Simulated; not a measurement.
How long does CCSD(T) take for C2H8BClSi?

C2H8BClSi has 13 atoms, and is taken here as neutral and with spin multiplicity 1. A run at the CCSD(T)/def2-TZVPP level (289 basis functions) finished in 3.6 min, on 4 threads of an Arm Neoverse V1.

Neighbour distances include: C–Cl 1.83 Å, B–Cl 2.17 Å, Si–C 1.88 Å, B–Si 2.01 Å. Single points, computed with an electronic-structure code. Each run used 4 threads of an Arm Neoverse V1.

Method     Basis                       Energy (hartree)  Correlation energy (hartree)  HOMO–LUMO gap (eV)  Dipole (D)  Wall time  Notes
PBE-D4     def2-TZVPP (289 functions)  −855.12190        –                             4.61                2.16        3.4 s      also forces
r²SCAN-D4  def2-TZVPP (289 functions)  −855.48897        –                             5.20                2.15        6.0 s      also forces
B3LYP-D4   def2-TZVPP (289 functions)  −855.67844        –                             6.44                2.10        6.5 s      also forces
PBE0-D4    def2-TZVPP (289 functions)  −855.21151        –                             6.83                –           4.0 s
ωB97X-V    def2-TZVPP (289 functions)  −855.47318        –                             11.37               –           10 s
B2PLYP     def2-TZVPP (289 functions)  −855.25224        –                             –                   –           7.5 s      13 frozen orbitals
MP2        def2-QZVPP (551 functions)  −854.40889        −0.83192                      –                   –           34 s       13 frozen orbitals
CCSD(T)    def2-TZVPP (289 functions)  −854.42824        −0.87771                      –                   –           3.6 min    13 frozen orbitals

With matching settings and hardware, r²SCAN-D4/def2-TZVPP took about 1.8 times as long as PBE-D4/def2-TZVPP, and B3LYP-D4/def2-TZVPP about 1.9 times. No ratio to PBE-D4/def2-TZVPP is drawn for the other higher levels, since the runs differ in settings.

The CCSD(T)/def2-TZVPP run was launched with:
    dft run in.yaml --threads 4 --pin off --events-out ev --progress --plain --max-ram 10444MiB

Each time is the wall time of a single run on a shared host, where other jobs can slow it. The times of the program are those of a development build of December 2026. Unless noted, its times include a search for a lower state from other starts. Results belong to these settings; their convergence is not shown here.
